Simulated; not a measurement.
Timings for AsH: PBE, full CI and more

AsH has 2 atoms, and is taken here as neutral and with spin multiplicity 1. A run at the full CI/cc-pVTZ level (57 basis functions) finished in 12 s, on one NVIDIA H100 GPU and 2 threads of an AMD EPYC 7R13 (Zen 3). Every run below took under five minutes.

Neighbour distances: As–H 1.53 Å. Single points, run with an electronic-structure code.

Method               Basis                       Energy (hartree)  Correlation energy (hartree)  Wall time  Hardware                                            Notes
PBE                  aug-cc-pVDZ (45 functions)  −2236.03798       –                             5.5 s      1 thread, Intel Xeon at 2.5 GHz                     unrestricted
revPBE               aug-cc-pVDZ (45 functions)  −2236.20344       –                             6.5 s      1 thread, Intel Xeon at 2.5 GHz                     unrestricted
B97M-V               aug-cc-pVDZ (45 functions)  −2235.95912       –                             18 s       1 thread, Intel Xeon at 2.5 GHz                     unrestricted
r²SCAN               aug-cc-pVDZ (45 functions)  −2236.36856       –                             13 s       1 thread, Intel Xeon at 2.5 GHz                     unrestricted
HF                   aug-cc-pVDZ (45 functions)  −2234.71830       –                             3.8 s      1 thread, Intel Xeon at 2.5 GHz                     unrestricted
B3LYP                aug-cc-pVDZ (45 functions)  −2236.42503       –                             8.0 s      1 thread, Intel Xeon at 2.5 GHz                     unrestricted
PBE0                 aug-cc-pVDZ (45 functions)  −2236.10615       –                             7.5 s      1 thread, Intel Xeon at 2.5 GHz                     unrestricted
ωB97M-V              aug-cc-pVDZ (45 functions)  −2236.25174       –                             13 s       1 thread, Intel Xeon at 2.5 GHz                     unrestricted
B2PLYP               aug-cc-pVDZ (45 functions)  −2235.96006       –                             6.0 s      1 thread, Intel Xeon at 2.5 GHz                     14 frozen orbitals; unrestricted
MP2                  6-31G* (37 functions)       −2234.63767       −0.23943                      2.2 s      1 thread, Intel Xeon at 2.5 GHz                     9 frozen orbitals
RPA@PBE              aug-cc-pVDZ (45 functions)  −2234.87384       −0.17102                      9.0 s      1 thread, Intel Xeon at 2.5 GHz                     14 frozen orbitals; unrestricted
FIC-NEVPT4(SD)(4,7)  aug-cc-pVDZ (45 functions)  −2234.79504       –                             8.5 s      1 thread, Intel Xeon at 2.5 GHz                     frozen core; density fitting
CCSD(T)              aug-cc-pVDZ (45 functions)  −2234.79147       −0.12526                      3.8 s      1 thread, Intel Xeon at 2.5 GHz                     14 frozen orbitals
CCSD(T)              def2-QZVPP (119 functions)  −2234.89520       −0.15483                      7.5 s      1 thread, Arm Neoverse V2                           14 frozen orbitals
full CI              aug-cc-pVDZ (45 functions)  −2234.79771       –                             59 s       1 thread, Intel Xeon at 2.5 GHz                     14 frozen orbitals
full CI              cc-pVTZ (57 functions)      −2234.89172       –                             12 s       1 × NVIDIA H100 + 2 threads, AMD EPYC 7R13 (Zen 3)  14 frozen orbitals

No ratio to PBE/aug-cc-pVDZ is drawn for the higher levels, because of different hardware or settings or searches for a lower state. ⟨S²⟩ of the unrestricted determinant reaches 1.03, against 0.00 for a pure spin state. A busy host probably lengthened the runs of HF/aug-cc-pVDZ, MP2/6-31G* and full CI/cc-pVTZ.

Neighbour distances at the start: As–H 1.53 Å. Geometry optimisations, run with an electronic-structure code.

Method     Basis                      Energy (hartree)  Correlation energy (hartree)  Dipole (D)  Wall time  Hardware                                                Notes
PBE-D4     def2-TZVPP (62 functions)  −2236.02740       –                             0.17        3.8 s      1 thread, Arm Neoverse V1
r²SCAN-D4  def2-TZVPP (62 functions)  −2236.34976       –                             0.25        9.2 s      1 thread, Arm Neoverse V1
B3LYP-D4   def2-TZVPP (62 functions)  −2236.41613       –                             0.16        4.1 s      1 thread, Arm Neoverse V1
B2PLYP     def2-TZVPP (62 functions)  −2235.99655       –                             –           8.9 s      1 thread, Arm Neoverse V1                               9 frozen orbitals
MP2        def2-TZVPP (62 functions)  −2234.93140       −0.23745                      –           8.8 s      1 thread, Intel Xeon at 2.5 GHz (Skylake/Cascade Lake)  9 frozen orbitals
CCSD(T)    cc-pV(T+d)Z                −2234.95156       −0.21439                      –           8.4 s      2 threads, AMD EPYC 7R13 (Zen 3)                        9 frozen orbitals

No ratio to PBE-D4/def2-TZVPP is drawn for the higher levels, because of different hardware or settings or possibly different numbers of steps.

The full CI/cc-pVTZ run was launched with:
    dft run in.yaml --threads 2 --pin off --events-out ev --progress --plain --max-ram 16896MiB --backend cuda --devices 0, --max-vram 18GiB

Each time is the wall time of a single run on a host shared with other jobs, which makes it rough. Other jobs may have used the GPU too. The program was a development build of December 2026, and later builds may differ in speed. Unless noted, its times include a search for a lower state from other starts. The results hold for the settings shown, and need not be converged.
